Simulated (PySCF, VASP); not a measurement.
# Timings for CH3LiS: G₀W₀@PBE0 and more

The system is CH3LiS in a periodic box. A run at the G₀W₀@PBE0 level (6 atoms, 1×1×1 k mesh) took 13 s in PySCF, on 2 threads of an Arm Neoverse V2, building on an earlier run.

Cell: 6 atoms, edges of 12.000, 13.000 and 11.000 Å, angles of 90°. Single points, run with PySCF 2.14.0. Settings: Gaussian basis 6-31g* (all-electron); a 1×1×1 k mesh; no spin polarisation; integrals read from an earlier run. Each run used 2 threads of an Arm Neoverse V2.

| Method | Gap (eV) | Correlation energy (eV/atom) | Wall time | Notes |
| --- | --- | --- | --- | --- |
| RPA@PBE | – | −1.979 | 16 s | 6 frozen bands; time includes a second solve with a finite-size correction |
| G₀W₀@PBE0 | 6.33 | – | 13 s | 6 frozen bands |

No cost ratio is given, because of a start from an earlier run. The 6.33 eV of G₀W₀@PBE0 is a quasiparticle gap; its starting point has 3.88 eV.

The cell is the same as above. Single points with forces and stress, computed with VASP 6.6.1. Settings: plane waves to 520 eV with PAW (C, H, Li_sv, S); a 1×1×1 k mesh; no spin polarisation. Each one ran with 1 MPI rank on an Intel Xeon Platinum 8375C (Ice Lake).

| Method | Gap (eV) | Largest force (eV/Å) |
| --- | --- | --- |
| PBE | 2.40 | 0.247 |
| PBE0 | 3.99 | 0.148 |

From PBE to PBE0 the gap goes from 2.40 to 3.99 eV.

The G₀W₀@PBE0 run was launched with `OMP_NUM_THREADS=2 python -u run.py > log`.

Times are wall-clock times, each measured once on a host shared with other jobs, which makes it rough. Gaps lie between the cell's highest filled and lowest empty level on the k mesh. The results hold for the settings shown, and need not be converged.
